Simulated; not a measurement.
# Timings for CH3AlCl: r²SCAN and PBE0

CH3AlCl (SMILES [CH3][Al+][Cl]) has 6 atoms, and is taken here with a charge of +1 and with spin multiplicity 3, which need not be its ground state. A run at the PBE0/def2-TZVPD level (153 basis functions) needed 26 s, on 1 thread of an Intel Xeon 6975P-C (Granite Rapids).

Neighbour distances: Al–Cl 2.03 Å, Al–C 1.91 Å, C–H 1.10 Å. Single point, run with an electronic-structure code. Settings: def2-TZVPD (153 functions); unrestricted. PBE0 took 26 s on 1 thread of an Intel Xeon 6975P-C (Granite Rapids). Result: energy −741.83940 hartree.

Another geometry was used too. Neighbour distances: Al–Cl 1.98 Å, Al–C 1.96 Å, C–H 1.10 Å. Single point, computed with an electronic-structure code. Settings: def2-SVP (65 functions); unrestricted; no search from other starts. r²SCAN-D4 took 7.8 s on 1 thread of an Intel Xeon 6975P-C (Granite Rapids). Result: energy −741.78540 hartree.

The PBE0/def2-TZVPD run was launched with `dft run input.yaml --threads 1 --pin off --max-ram 2610MiB --events-out events.jsonl --progress --plain --runs-dir runs`.

Times are wall-clock times, each measured once on a shared host, where other jobs can slow it. The times of the program are those of a development build of December 2026. Unless noted, its times include a search for a lower state from other starts. The results hold for the settings shown, and need not be converged.
